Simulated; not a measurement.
# C6H6F10GeO3: results and run times by method

C6H6F10GeO3 (SMILES FC(F)(F)C[O][Ge]([F])([O]CC(F)(F)F)[O]CC(F)(F)F) has 26 atoms, and is taken here as neutral and with spin multiplicity 1. A run at the CCSD(T)/def2-SVP level (328 basis functions) took 43 s, on one NVIDIA H100 GPU and 11 threads of an AMD EPYC 7R13 (Zen 3).

Neighbour distances include: Ge–F 1.71 Å, Ge–O 1.74 to 1.75 Å, C–F 1.33 to 1.34 Å, C–O 1.40 Å. Single points, run with an electronic-structure code. Each one ran with one NVIDIA H100 GPU and 11 threads of an AMD EPYC 7R13 (Zen 3).

| Method | Basis | Energy (hartree) | Correlation energy (hartree) | HOMO–LUMO gap (eV) | Dipole (D) | Wall time | Notes |
| --- | --- | --- | --- | --- | --- | --- | --- |
| LDA | def2-TZVPP (721 functions) | −3521.01020 | – | 5.55 | – | 14 s |  |
| BLYP-D4 | def2-TZVPP (721 functions) | −3534.03734 | – | 5.71 | – | 17 s |  |
| B97M-V | def2-TZVPP (721 functions) | −3533.33395 | – | 6.53 | – | 12 s |  |
| r²SCAN-D4 | def2-TZVPP (721 functions) | −3533.50753 | – | 6.45 | 3.22 | 11 s | also forces |
| HSE06-D4 | def2-TZVPP (721 functions) | −3532.38736 | – | 7.77 | – | 11 s |  |
| LC-ωPBE | def2-TZVPP (721 functions) | −3533.05081 | – | 13.82 | – | 17 s |  |
| PBE0-D4 | def2-TZVPP (721 functions) | −3532.44898 | – | 8.55 | – | 7.0 s |  |
| PBE-QIDH | def2-TZVPP (721 functions) | −3531.92548 | – | – | – | 19 s | 28 frozen orbitals |
| MP2 | def2-TZVPP (721 functions) | −3530.21513 | −4.37850 | – | – | 18 s | 28 frozen orbitals |
| RPA@PBE | def2-TZVPP (721 functions) | −3532.14965 | −6.59235 | – | – | 22 s | 28 frozen orbitals |
| CCSD(T) | def2-SVP (328 functions) | −3527.30391 | −3.52821 | – | – | 43 s | 28 frozen orbitals |

No ratio to LDA/def2-TZVPP is drawn for the higher levels, because of different settings or a GPU on a shared host. A busy host probably lengthened several of these runs.

The CCSD(T)/def2-SVP run was launched with `dft run in.yaml --threads 11 --pin off --events-out ev --progress --plain --max-ram 174080MiB --backend cuda --devices 0, --max-vram 75GiB`.

Times are wall-clock times, each measured once on a shared host, where other jobs can slow it. The times of the program are those of a development build of December 2026. Unless noted, its times include a search for a lower state from other starts. The results hold for the settings shown, and need not be converged.
